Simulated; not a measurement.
# C4H4F at 2 levels of theory: results, times and hardware

C4H4F (SMILES [CH2+]C#CCF) has 9 atoms, and is taken here with a charge of +1 and with spin multiplicity 1. A run at the r²SCAN-D4/def2-SVP level (90 basis functions) finished in 1.7 s, on 1 thread of an Intel Xeon Platinum 8488C (Sapphire Rapids). Every run below took under ten seconds.

Neighbour distances: C–F 1.35 Å, C–C 1.24 to 1.40 Å, C–H 1.08 to 1.11 Å. Single points, computed with an electronic-structure code. Each run used 1 thread of an Intel Xeon Platinum 8488C (Sapphire Rapids).

| Method | Basis | Energy (hartree) | Wall time | Notes |
| --- | --- | --- | --- | --- |
| r²SCAN-D4 | def2-SVP (90 functions) | −253.91595 | 1.7 s | no search from other starts |
| HF | STO-3G (29 functions) | −249.60112 | 0.18 s |  |

No cost ratio is given, since the runs differ in settings.

The r²SCAN-D4/def2-SVP run was launched with `dft run input.yaml --threads 1 --pin off --max-ram 2610MiB --events-out events.jsonl --progress --plain --runs-dir runs`.

Times are wall-clock times, each measured once on a host shared with other jobs, which makes it rough. The program was a development build of December 2026, and later builds may differ in speed. Unless noted, its times include a search for a lower state from other starts. The results hold for the settings shown, and need not be converged.
